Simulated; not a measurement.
# Timings for AlSiNH3: PBE, CCSD(T) and more

AlSiNH3 has 6 atoms, and is taken here with a charge of −1 and with spin multiplicity 1. A run at the CCSD(T)/def2-TZVPPD level (184 basis functions) needed 7.5 s, on 2 threads of an AMD EPYC 9R45 (Zen 5). Every run below took under ten seconds.

Neighbour distances include: Al–Si 2.44 Å, Si–N 1.71 Å, Al–N 1.87 Å, Al–H 1.63 Å. Single points, run with an electronic-structure code. Settings: def2-TZVPPD (184 functions). Hardware for each run: 2 threads of an AMD EPYC 9R45 (Zen 5).

| Method | Energy (hartree) | Correlation energy (hartree) | HOMO–LUMO gap (eV) | Wall time | Notes |
| --- | --- | --- | --- | --- | --- |
| PBE-D4 | −588.19979 | – | – | 0.75 s |  |
| r²SCAN-D4 | −588.46052 | – | – | 1.3 s |  |
| B3LYP-D4 | −588.60184 | – | – | 1.1 s |  |
| PBE0-D4 | −588.24653 | – | 2.91 | 1.0 s |  |
| ωB97M-V | −588.48574 | – | – | 2.9 s |  |
| CCSD(T) | −587.55588 | −0.47114 | – | 7.5 s | 11 frozen orbitals |

With matching settings and hardware, ωB97M-V took about 2.2 times as long as r²SCAN-D4, and CCSD(T) about 5.8 times. The highest filled level lies above zero in at least one run, where the extra charge is then held only by the finite basis.

The CCSD(T) run was launched with `dft run in.yaml --threads 2 --pin off --events-out ev --progress --plain --max-ram 4352MiB`.

Each time is the wall time of a single run on a host shared with other jobs, which makes it rough. The program was a development build of December 2026, and later builds may differ in speed. Unless noted, its times include a search for a lower state from other starts. The results hold for the settings shown, and need not be converged.
